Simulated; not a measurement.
# The cost of calculations on C2H5ClZn

C2H5ClZn has 9 atoms, and is taken here with a charge of +1 and with spin multiplicity 2. A run at the PBE0/def2-TZVPD level (216 basis functions) finished in 27 s, on 2 threads of an Intel Xeon at 2.7 GHz.

Neighbour distances: Zn–Cl 2.11 Å, Zn–C 1.94 Å, C–C 1.53 Å, C–H 1.09 Å. Single point with forces, computed with an electronic-structure code. Settings: ANO-RCC-VTZP (223 functions); unrestricted. B97 took 91 s on 4 threads of an Arm Neoverse V2. Result: energy −2336.36405 hartree.

Another geometry was used too. Neighbour distances: Zn–Cl 2.13 Å, Zn–C 1.95 Å, C–C 1.53 Å, C–H 1.10 Å. Single point, computed with an electronic-structure code. Settings: def2-TZVPD (216 functions); unrestricted. PBE0 took 27 s on 2 threads of an Intel Xeon at 2.7 GHz. Result: energy −2318.04934 hartree.

The PBE0/def2-TZVPD run was launched with `dft run input.yaml --threads 2 --pin off --max-ram 4350MiB --events-out events.jsonl --progress --plain --runs-dir runs`.

Times are wall-clock times, each measured once on a host shared with other jobs, which makes it rough. The times of the program are those of a development build of December 2026. Unless noted, its times include a search for a lower state from other starts. The results hold for the settings shown, and need not be converged.
